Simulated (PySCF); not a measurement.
# Timings for C3H8N: BP86 and ωB97X

C3H8N (SMILES CC(C)=[NH2+]) has 12 atoms, and is taken here with a charge of +1 and with spin multiplicity 1. A run at the ωB97X-D3(BJ)/def2-TZVP level (172 basis functions) needed 5.7 s in PySCF, on 1 thread of an Arm Neoverse V2. Every run below took under ten seconds.

Neighbour distances: C–N 1.29 Å, C–C 1.48 Å, N–H 1.02 Å, C–H 1.10 Å. Single points, computed with PySCF 2.14.0 (with in-house routines). Settings: def2-TZVP (172 functions); density fitting. Each one ran with 1 thread of an Arm Neoverse V2.

| Method | Energy (hartree) | HOMO–LUMO gap (eV) | Wall time |
| --- | --- | --- | --- |
| BP86-D3(BJ) | −173.72162 | 6.28 | 9.6 s |
| ωB97X-D3(BJ) | −173.80015 | 13.57 | 5.7 s |

With matching settings and hardware, ωB97X-D3(BJ) took about 0.59 times as long as BP86-D3(BJ). A ratio under one can come from fewer iterations or a quieter host.

Times are wall-clock times, each measured once on a shared host, where other jobs can slow it. The results hold for the settings shown, and need not be converged.
